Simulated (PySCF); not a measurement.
# C5H3NOS at 4 levels of theory: results, times and hardware

C5H3NOS (SMILES N#CSc1ccco1) has 11 atoms, and is taken here as neutral and with spin multiplicity 1. An NMR calculation at the PBE0/pcSseg-2 level (337 basis functions) finished in 55 s in PySCF, on 1 thread of an Arm Neoverse V1. Every run below took under five minutes.

Neighbour distances include: C–S 1.69 to 1.73 Å, C–O 1.35 to 1.36 Å, C–N 1.15 Å, C–C 1.36 to 1.42 Å. NMR calculations, run with PySCF 2.14.0 (with in-house routines). Settings: pcSseg-2 (337 functions); density fitting. Hardware for each run: 1 thread of an Arm Neoverse V1.

| Method | Mean C shielding (ppm) | Mean H shielding (ppm) | HOMO–LUMO gap (eV) | Wall time | Notes |
| --- | --- | --- | --- | --- | --- |
| KT3 | 60.0 | 24.49 | 4.41 | 71 s |  |
| B97-2 | 53.2 | 24.41 | 6.07 | 50 s |  |
| PBE0 | 51.2 | 24.26 | 6.37 | 55 s | also field gradients |
| ωB97X-D | 49.5 | 24.37 | 9.93 | 69 s |  |

With matching settings and hardware, ωB97X-D took about as long as KT3. No ratio to KT3 is drawn for PBE0, since the runs differ in settings.

Times are wall-clock times, each measured once on a host shared with other jobs, which makes it rough. The results hold for the settings shown, and need not be converged.
